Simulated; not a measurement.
The cost of calculations on CH6AlB

CH6AlB has 9 atoms, and is taken here as neutral and with spin multiplicity 1. A run at the CCSD(T)/def2-TZVPP level (188 basis functions) needed 24 s, on 2 threads of an Arm Neoverse V2. Every run below took under a minute.

Neighbour distances include: Al–C 2.09 Å, Al–B 2.21 Å, B–C 1.47 Å, Al–H 1.58 Å. Single points, computed with an electronic-structure code. Settings: def2-TZVPP (188 functions). Each run used 2 threads of an Arm Neoverse V2.

Method     Energy (hartree)  Correlation energy (hartree)  HOMO–LUMO gap (eV)  Wall time  Notes
PBE-D4     −308.74842        –                             –                   1.6 s
r²SCAN-D4  −308.92048        –                             –                   3.4 s
B3LYP-D4   −309.03768        –                             –                   2.0 s
PBE0-D4    −308.78980        –                             6.09                2.0 s
ωB97M-V    −308.92539        –                             –                   7.0 s
CCSD(T)    −308.39174        −0.43289                      –                   24 s       7 frozen orbitals

With matching settings and hardware, r²SCAN-D4 took about 2.1 times as long as PBE-D4, ωB97M-V about 4.4 times and CCSD(T) about 15 times.

The CCSD(T) run was launched with:
    dft run in.yaml --threads 2 --pin off --events-out ev --progress --plain --max-ram 4352MiB

Times are wall-clock times, each measured once on a shared host, where other jobs can slow it. The program was a development build of December 2026, and later builds may differ in speed. Unless noted, its times include a search for a lower state from other starts. The results hold for the settings shown, and need not be converged.
